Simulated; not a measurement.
# Timings for CH6FNSi2: BHLYP and RPA@PBE

CH6FNSi2 has 11 atoms, and is taken here with a charge of −1 and with spin multiplicity 2. A run at the RPA@PBE/cc-pVDZ level (108 basis functions) needed 13 s, on 4 threads of an Arm Neoverse V1.

Neighbour distances include: Si–Si 2.32 Å, Si–F 1.60 Å, Si–N 1.69 Å, Si–C 1.90 Å. The geometry need not be a minimum. Single point, computed with an electronic-structure code. Settings: cc-pVDZ (108 functions); unrestricted; scalar-relativistic. RPA@PBE (13 frozen orbitals) took 13 s on 4 threads of an Arm Neoverse V1. Result: energy −775.34864 hartree, correlation energy −1.14924 hartree.

Another geometry was used too. Neighbour distances include: Si–Si 2.27 Å, Si–F 1.68 Å, Si–N 1.83 Å, Si–C 1.82 Å. No bond of normal length joins CH5FNSi2 and H, which come within 1.87 Å. The geometry need not be a minimum. Single point, run with an electronic-structure code. Settings: def2-mTZVP (119 functions); unrestricted. BHLYP took 7.5 s on 4 threads of an Arm Neoverse V1. Result: energy −775.09284 hartree.

The RPA@PBE/cc-pVDZ run was launched with `dft run in.yaml --threads 4 --pin off --events-out ev --progress --plain --max-ram 10444MiB`.

Times are wall-clock times, each measured once on a shared host, where other jobs can slow it. The times of the program are those of a development build of December 2026. Unless noted, its times include a search for a lower state from other starts. The results hold for the settings shown, and need not be converged.
